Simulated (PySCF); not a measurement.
Timings for C8H16: PBE and PBE0

C8H16 (SMILES CC(C)C1CCCC1) has 24 atoms, and is taken here as neutral and with spin multiplicity 1. An NMR calculation at the PBE0/6-311+G(2d,p) level (312 basis functions) finished in 70 s in PySCF, on 1 thread of an Intel Xeon Platinum 8488C (Sapphire Rapids). Every run below took under five minutes.

Neighbour distances: C–C 1.52 to 1.55 Å, C–H 1.10 to 1.11 Å. NMR calculations, computed with PySCF 2.14.0 (with in-house routines). Settings: density fitting. Hardware for each run: 1 thread of an Intel Xeon Platinum 8488C (Sapphire Rapids).

Method  Basis                          Mean C shielding (ppm)  Mean H shielding (ppm)  HOMO–LUMO gap (eV)  Wall time  Notes
PBE     pcSseg-1 (216 functions)       145.6                   29.96                   7.68                53 s
PBE0    6-311+G(2d,p) (312 functions)  154.1                   30.31                   8.77                70 s       also field gradients

No ratio is drawn from the two times, since the runs differ in settings.

Each time is the wall time of a single run on a host shared with other jobs, which makes it rough. The results hold for the settings shown, and need not be converged.
